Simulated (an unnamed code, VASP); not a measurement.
# Ge24H2: results and run times by method

The system is a slab of composition Ge24H2. A run at the HSE06 level (26 atoms, 8×4×1 k mesh) finished in 81 min in the unnamed code, on 16 threads of an Arm Neoverse N1.

Cell: 26 atoms, edges of 4.012, 6.948 and 33.333 Å, angles of 90°. Single points, run with the unnamed code. Settings: no spin polarisation. Each one ran with 16 threads of an Arm Neoverse N1.

| Method | Basis | k mesh | Gap (eV) | Wall time |
| --- | --- | --- | --- | --- |
| r²SCAN | PAW, 500 eV | 16×8×1 | 0.20 | 5.6 min |
| HSE06 | PAW, 420 eV | 8×4×1 | 0.46 | 81 min |

No cost ratio is given, since the runs differ in settings.

Another structure of this composition: 26 atoms, edges of 4.074, 7.056 and 33.110 Å, angles of 90°. Single point with forces and stress, run with VASP 6.6.1. Settings: plane waves to 410 eV with PAW (Ge_d, H); an 8×4×1 k mesh; no spin polarisation; PBE. Result: no gap, largest force 0.534 eV/Å.

The forces show that the atoms are well away from equilibrium.

The HSE06 run was launched with `dft run input.yaml --threads 16 --pin off --max-ram 24576MiB --backend cpu --events-out ev --progress --plain --runs-dir out`.

Each time is the wall time of a single run on a shared host, where other jobs can slow it. The times of the unnamed code are those of a development build of December 2026. Gaps lie between the cell's highest filled and lowest empty level on the k mesh. The results hold for the settings shown, and need not be converged.
